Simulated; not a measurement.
# C3H8O2Si2 at 3 levels of theory: results, times and hardware

C3H8O2Si2 (SMILES C#C[SiH2]O[SiH2]OC) has 15 atoms, and is taken here as neutral and with spin multiplicity 1. A run at the CCSD(T)/def2-SVP level (146 basis functions) finished in 16 s, on 4 threads of an AMD EPYC 9R14 (Zen 4). Every run below took under a minute.

Neighbour distances include: Si–O 1.65 to 1.66 Å, Si–C 1.84 Å, C–O 1.41 Å, C–C 1.22 Å. Single points, run with an electronic-structure code. Each run used 4 threads of an AMD EPYC 9R14 (Zen 4).

| Method | Basis | Energy (hartree) | Correlation energy (hartree) | Wall time | Notes |
| --- | --- | --- | --- | --- | --- |
| MP2 | def2-TZVPP (351 functions) | −847.25996 | −1.18367 | 6.0 s | 15 frozen orbitals |
| CCSD(T) | def2-SVP (146 functions) | −846.57518 | −1.03907 | 16 s | 15 frozen orbitals |

No ratio is drawn from the two times, since the runs differ in settings.

Another geometry was used too. Neighbour distances include: Si–O 1.61 to 1.62 Å, Si–C 1.86 Å, C–O 1.40 Å, C–C 1.20 Å. Single point, computed with an electronic-structure code. Settings: def2-SVP (146 functions); no search from other starts. r²SCAN-D4 took 1.2 s on 4 threads of an AMD EPYC 9R14 (Zen 4). Result: energy −848.01651 hartree.

The CCSD(T)/def2-SVP run was launched with `dft run input.yaml --threads 4 --pin off --max-ram 7830MiB --events-out events.jsonl --progress --plain --runs-dir runs`.

Each time is the wall time of a single run on a host shared with other jobs, which makes it rough. The program was a development build of December 2026, and later builds may differ in speed. Unless noted, its times include a search for a lower state from other starts. Results belong to these settings; their convergence is not shown here.
